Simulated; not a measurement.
# CH2BOSi: results and run times by method

CH2BOSi has 6 atoms, and is taken here with a charge of −1 and with spin multiplicity 1. A run at the CCSD(T)/def2-TZVPPD level (196 basis functions) took 59 s, on 2 threads of an Arm Neoverse V1. Every run below took under a minute.

Neighbour distances include: Si–O 1.71 Å, Si–C 1.76 Å, B–C 1.34 Å, O–H 0.97 Å. Single points, computed with an electronic-structure code. Settings: def2-TZVPPD (196 functions). Hardware for each run: 2 threads of an Arm Neoverse V1.
- PBE-D4: 2.8 s; energy −428.63148 hartree
- r²SCAN-D4: 5.5 s; energy −428.83751 hartree
- B3LYP-D4: 3.7 s; energy −428.98120 hartree
- PBE0-D4: 3.1 s; energy −428.65549 hartree, HOMO–LUMO gap 4.10 eV
- ωB97M-V: 12 s; energy −428.87880 hartree
- CCSD(T) (8 frozen orbitals): 59 s; energy −428.21492 hartree, correlation energy −0.66568 hartree

On like hardware and at like settings, r²SCAN-D4 took about 2.0 times as long as PBE-D4, ωB97M-V about 4.4 times and CCSD(T) about 21 times.

The CCSD(T) run was launched with `dft run in.yaml --threads 2 --pin off --events-out ev --progress --plain --max-ram 4352MiB`.

Each time is the wall time of a single run on a host shared with other jobs, which makes it rough. The program was a development build of December 2026, and later builds may differ in speed. Unless noted, its times include a search for a lower state from other starts. Results belong to these settings; their convergence is not shown here.
